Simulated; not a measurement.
How long does CCSD(T) take for C4H3F3N2S?

C4H3F3N2S (SMILES FC(F)(F)c1cnn(S)c1) has 13 atoms, and is taken here as neutral and with spin multiplicity 1. A run at the CCSD(T)/def2-SVP level (159 basis functions) finished in 4.3 min, on 2 threads of an Intel Xeon at 2.5 GHz (Skylake/Cascade Lake). Every run below took under five minutes.

Neighbour distances include: N–S 1.72 Å, C–F 1.35 Å, N–N 1.35 Å, C–N 1.32 to 1.37 Å. Single points, computed with an electronic-structure code. Each one ran with 2 threads of an Intel Xeon at 2.5 GHz (Skylake/Cascade Lake).

Method   Basis                       Energy (hartree)  Correlation energy (hartree)  Wall time  Notes
MP2      def2-TZVPP (363 functions)  −960.10492        −1.94077                      81 s       14 frozen orbitals
CCSD(T)  def2-SVP (159 functions)    −958.96452        −1.60985                      4.3 min    14 frozen orbitals

No cost ratio is given, since the runs differ in settings.

Another geometry was used too. Neighbour distances include: N–S 1.71 Å, C–F 1.34 to 1.35 Å, N–N 1.33 Å, C–N 1.32 to 1.34 Å. Single point, run with an electronic-structure code. Settings: def2-SVP (159 functions); no search from other starts. r²SCAN-D4 took 7.2 s on 2 threads of an Intel Xeon at 2.5 GHz (Skylake/Cascade Lake). Result: energy −960.57711 hartree, HOMO–LUMO gap 4.47 eV.

The CCSD(T)/def2-SVP run was launched with:
    dft run input.yaml --threads 2 --pin off --max-ram 5220MiB --events-out events.jsonl --progress --plain --runs-dir runs

Times are wall-clock times, each measured once on a host shared with other jobs, which makes it rough. The program was a development build of December 2026, and later builds may differ in speed. Unless noted, its times include a search for a lower state from other starts. Results belong to these settings; their convergence is not shown here.
